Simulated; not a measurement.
# C3H11AlS2Zn at 12 levels of theory: results, times and hardware

C3H11AlS2Zn has 18 atoms, and is taken here as neutral and with spin multiplicity 1. A run at the CCSD(T)/def2-TZVPP level (437 basis functions) finished in 45 s, on one NVIDIA H100 GPU and 4 threads of an AMD EPYC 7R13 (Zen 3).

Neighbour distances include: Zn–S 2.15 to 2.17 Å, Al–S 2.20 Å, Al–C 1.95 to 1.96 Å, S–H 1.34 Å. No bond of normal length joins C2H7AlS2Zn and CH4, which come within 2.72 Å. The geometry need not be a minimum. Single points, run with an electronic-structure code.

| Method | Basis | Energy (hartree) | Correlation energy (hartree) | HOMO–LUMO gap (eV) | Wall time | Hardware | Notes |
| --- | --- | --- | --- | --- | --- | --- | --- |
| LDA | def2-TZVPP (437 functions) | −2931.51120 | – | – | 2.9 s | 1 × NVIDIA H100 + 4 threads, AMD EPYC 7R13 (Zen 3) |  |
| PBE-D4 | def2-TZVPP (437 functions) | −2938.45875 | – | – | 3.1 s | 1 × NVIDIA H100 + 4 threads, AMD EPYC 7R13 (Zen 3) |  |
| B97M-V | def2-TZVPP (437 functions) | −2938.76496 | – | – | 5.0 s | 1 × NVIDIA H100 + 4 threads, AMD EPYC 7R13 (Zen 3) |  |
| r²SCAN-D4 | def2-TZVPP (437 functions) | −2939.20930 | – | – | 4.4 s | 1 × NVIDIA H100 + 4 threads, AMD EPYC 7R13 (Zen 3) |  |
| HF | STO-3G (71 functions) | −2901.33008 | – | – | 1.4 s | 4 threads, AMD EPYC 7R13 (Zen 3) |  |
| B3LYP-D4 | def2-TZVPP (437 functions) | −2939.51804 | – | – | 3.0 s | 1 × NVIDIA H100 + 4 threads, AMD EPYC 7R13 (Zen 3) |  |
| PBE0-D4 | def2-TZVPP (437 functions) | −2938.59271 | – | 6.47 | 3.7 s | 1 × NVIDIA H100 + 4 threads, AMD EPYC 7R13 (Zen 3) |  |
| ωB97M-V | def2-TZVPP (437 functions) | −2939.13346 | – | – | 7.0 s | 1 × NVIDIA H100 + 4 threads, AMD EPYC 7R13 (Zen 3) |  |
| PBE-QIDH | def2-TZVPP (437 functions) | −2938.06074 | – | – | 4.9 s | 1 × NVIDIA H100 + 4 threads, AMD EPYC 7R13 (Zen 3) | 27 frozen orbitals |
| MP2 | def2-QZVPP (811 functions) | −2936.69172 | −1.60262 | – | 7.5 s | 1 × NVIDIA H100 + 4 threads, AMD EPYC 7R13 (Zen 3) | 27 frozen orbitals |
| RPA@PBE | def2-TZVPP (437 functions) | −2937.24349 | −2.33770 | – | 6.5 s | 1 × NVIDIA H100 + 4 threads, AMD EPYC 7R13 (Zen 3) | 27 frozen orbitals |
| CCSD(T) | def2-TZVPP (437 functions) | −2936.59826 | −1.58655 | – | 45 s | 1 × NVIDIA H100 + 4 threads, AMD EPYC 7R13 (Zen 3) | 27 frozen orbitals |

No ratio to PBE-D4/def2-TZVPP is drawn for the higher levels, because of different settings or a GPU on a shared host.

The CCSD(T)/def2-TZVPP run was launched with `dft run in.yaml --threads 4 --pin off --events-out ev --progress --plain --max-ram 63488MiB --backend cuda --devices 0, --max-vram 37GiB`.

Each time is the wall time of a single run on a host shared with other jobs, which makes it rough. Other jobs may have used the GPU too. The times of the program are those of a development build of December 2026. Unless noted, its times include a search for a lower state from other starts. Results belong to these settings; their convergence is not shown here.
